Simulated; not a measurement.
# What r²SCAN and CCSD(T) cost for C5H5ClS

C5H5ClS (SMILES Cc1cscc1Cl) has 12 atoms, and is taken here as neutral and with spin multiplicity 1. A run at the CCSD(T)/def2-SVP level (131 basis functions) took 89 s, on 2 threads of an AMD EPYC (Zen 3).

Neighbour distances: C–Cl 1.72 Å, C–S 1.71 to 1.72 Å, C–C 1.37 to 1.49 Å, C–H 1.09 to 1.10 Å. Single points, computed with an electronic-structure code. Hardware for each run: 2 threads of an AMD EPYC (Zen 3).
- MP2 (def2-TZVPP, 309 functions; 15 frozen orbitals): 50 s; energy −1050.52995 hartree, correlation energy −1.17290 hartree
- CCSD(T) (def2-SVP, 131 functions; 15 frozen orbitals): 89 s; energy −1049.86870 hartree, correlation energy −1.02382 hartree

No cost ratio is given, since the runs differ in settings.

Another geometry was used too. Neighbour distances: C–Cl 1.72 Å, C–S 1.72 Å, C–C 1.36 to 1.49 Å, C–H 1.07 to 1.09 Å. Single point, computed with an electronic-structure code. Settings: def2-SVP (131 functions); no search from other starts. r²SCAN-D4 took 11 s on 2 threads of an AMD EPYC (Zen 3). Result: energy −1051.34751 hartree, HOMO–LUMO gap 4.78 eV.

The CCSD(T)/def2-SVP run was launched with `dft run input.yaml --threads 2 --pin off --max-ram 5220MiB --events-out events.jsonl --progress --plain --runs-dir runs`.

Each time is the wall time of a single run on a host shared with other jobs, which makes it rough. The program was a development build of December 2026, and later builds may differ in speed. Unless noted, its times include a search for a lower state from other starts. Results belong to these settings; their convergence is not shown here.
